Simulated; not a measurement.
The cost of calculations on MgAl2P2H2O10

The system is a periodic cell of composition MgAl2P2H2O10. A relaxation of cell and atoms at the r²SCAN level (34 atoms, 4×4×4 k mesh) took 8.2 min, on 8 threads of an Intel Xeon at 2.5 GHz (Skylake/Cascade Lake).

Starting cell: 34 atoms, space group P2_1/c, edges of 7.180, 7.416 and 7.326 Å, angles of 90°, 120.4° and 90°, 9.89 Å³ per atom. Relaxations of cell and atoms, computed with an electronic-structure code. Settings: a 4×4×4 k mesh; no spin polarisation. Hardware for each run: 8 threads of an Intel Xeon at 2.5 GHz (Skylake/Cascade Lake).

Method      Basis        Relaxed volume (Å³/atom)  Gap (eV)  Wall time
LDA         PAW, 420 eV  9.30                      5.76      7.3 min
PBE-D3(BJ)  PAW, 420 eV  9.66                      5.64      6.3 min
r²SCAN      PAW, 500 eV  9.55                      6.46      8.2 min

No ratio to PBE-D3(BJ) is drawn for r²SCAN, since the runs differ in settings.

The r²SCAN run was launched with:
    dft run input.yaml --threads 8 --pin off --max-ram 22528MiB --backend cpu --events-out ev --progress --plain --runs-dir out

Times are wall-clock times, each measured once on a host shared with other jobs, which makes it rough. The program was a development build of December 2026, and later builds may differ in speed. Gaps are read on the k mesh, which can miss the band edges. Results belong to these settings; their convergence is not shown here.
